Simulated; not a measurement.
C4H6BBr at 3 levels of theory: results, times and hardware

C4H6BBr (SMILES BC=C(Br)C=C) has 12 atoms, and is taken here as neutral and with spin multiplicity 1. A run at the CCSD(T)/def2-SVP level (132 basis functions) took 15 s, on 2 threads of an Intel Xeon 6975P-C (Granite Rapids). Every run below took under a minute.

Neighbour distances include: C–Br 1.91 Å, C–C 1.35 to 1.46 Å, B–C 1.54 Å, C–H 1.10 to 1.11 Å. Single points, run with an electronic-structure code. Each one ran with 2 threads of an Intel Xeon 6975P-C (Granite Rapids).

Method   Basis                       Energy (hartree)  Correlation energy (hartree)  Wall time  Notes
MP2      def2-TZVPP (287 functions)  −2753.08797       −1.02046                      8.1 s      14 frozen orbitals
CCSD(T)  def2-SVP (132 functions)    −2752.48115       −0.92618                      15 s       14 frozen orbitals

No ratio is drawn from the two times, since the runs differ in settings.

Another geometry was used too. Neighbour distances include: C–Br 1.91 Å, C–C 1.33 to 1.45 Å, B–C 1.54 Å, C–H 1.08 to 1.09 Å. Single point, run with an electronic-structure code. Settings: def2-SVP (132 functions); no search from other starts. r²SCAN-D4 took 1.5 s on 2 threads of an Intel Xeon 6975P-C (Granite Rapids). Result: energy −2754.41034 hartree, HOMO–LUMO gap 3.29 eV.

The CCSD(T)/def2-SVP run was launched with:
    dft run input.yaml --threads 2 --pin off --max-ram 5220MiB --events-out events.jsonl --progress --plain --runs-dir runs

Times are wall-clock times, each measured once on a host shared with other jobs, which makes it rough. The program was a development build of December 2026, and later builds may differ in speed. Unless noted, its times include a search for a lower state from other starts. Results belong to these settings; their convergence is not shown here.
